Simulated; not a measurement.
# How long does B3LYP take for CH8AlN?

CH8AlN has 11 atoms, and is taken here as neutral and with spin multiplicity 1. A geometry optimisation at the B3LYP/6-31G* level (65 basis functions) needed 66 s, on 1 thread of an Arm Neoverse V1.

Neighbour distances at the start: Al–C 1.97 Å, Al–H 1.57 to 1.60 Å, N–H 1.02 to 1.04 Å, C–H 1.10 Å. No bond of normal length joins CH5Al and NH3, which come within 1.87 Å. Geometry optimisation, computed with an electronic-structure code. Settings: 6-31G* (65 functions). B3LYP took 66 s on 1 thread of an Arm Neoverse V1. Result: energy −340.12839 hartree, dipole 5.49 D.

Neighbour distances at the start: Al–C 1.97 Å, Al–H 1.60 Å, N–H 1.02 to 1.04 Å, C–H 1.10 Å. No bond of normal length joins CH5Al and NH3, which come within 2.10 Å. Geometry optimisation, computed with an electronic-structure code. Settings: 6-31G* (65 functions). r²SCAN took 80 s on 1 thread of an Arm Neoverse V1. Result: energy −340.00508 hartree, dipole 5.54 D.

The B3LYP run was launched with `dft run input.yaml --threads 1 --pin off --max-ram 2048MiB --backend cpu --events-out ev --progress --plain --runs-dir out`.

Each time is the wall time of a single run on a shared host, where other jobs can slow it. The program was a development build of December 2026, and later builds may differ in speed. Unless noted, its times include a search for a lower state from other starts. Results belong to these settings; their convergence is not shown here.
